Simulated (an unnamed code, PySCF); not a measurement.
# What CCSD(T) cost for C4H3N3

C4H3N3 (SMILES N#Cc1cn[nH]c1) has 10 atoms, and is taken here as neutral and with spin multiplicity 1. A run at the CCSD(T)/def2-SVP level (113 basis functions) finished in 14 s in the unnamed code, on 2 threads of an Arm Neoverse V2.

Neighbour distances include: N–N 1.33 Å, C–N 1.15 to 1.34 Å, C–C 1.39 to 1.42 Å, N–H 1.01 Å. NMR calculations, computed with PySCF 2.14.0 (with in-house routines). Settings: density fitting. Each one ran with 1 thread of an Arm Neoverse V1.
- KT2 (6-311G**, 144 functions): mean C shielding 78.7 ppm, mean H shielding 23.86 ppm, HOMO–LUMO gap 5.08 eV
- PBE0 (pcSseg-1, 134 functions; also field gradients): mean C shielding 60.9 ppm, mean H shielding 23.23 ppm, HOMO–LUMO gap 7.09 eV
- ωB97X (pcJ-1, 219 functions): mean C shielding 60.8 ppm, mean H shielding 23.38 ppm, HOMO–LUMO gap 11.48 eV

No ratio to KT2/6-311G** is drawn for PBE0/pcSseg-1 or ωB97X/pcJ-1, since the runs differ in settings.

Another geometry was used too. Neighbour distances include: N–N 1.34 Å, C–N 1.17 to 1.35 Å, C–C 1.40 to 1.43 Å, N–H 1.01 Å. Single points, run with the unnamed code. Hardware for each run: 2 threads of an Arm Neoverse V2.
- MP2 (def2-TZVPP, 259 functions; 7 frozen orbitals): 7.2 s; energy −317.85101 hartree, correlation energy −1.20676 hartree
- CCSD(T) (def2-SVP, 113 functions; 7 frozen orbitals): 14 s; energy −317.34131 hartree, correlation energy −1.05768 hartree

No ratio is drawn from the two times, since the runs differ in settings.

Neighbour distances include: N–N 1.33 Å, C–N 1.15 to 1.34 Å, C–C 1.39 to 1.42 Å, N–H 1.01 Å. Single point, computed with the unnamed code. Settings: def2-SVP (113 functions); no search from other starts. r²SCAN-D4 took 1.8 s on 2 threads of an Arm Neoverse V2. Result: energy −318.03326 hartree.

The CCSD(T)/def2-SVP run was launched with `dft run input.yaml --threads 2 --pin off --max-ram 4350MiB --events-out events.jsonl --progress --plain --runs-dir runs`.

Each time is the wall time of a single run on a host shared with other jobs, which makes it rough. The unnamed code was a development build of December 2026, and later builds may differ in speed. Unless noted, its times include a search for a lower state from other starts. The results hold for the settings shown, and need not be converged.
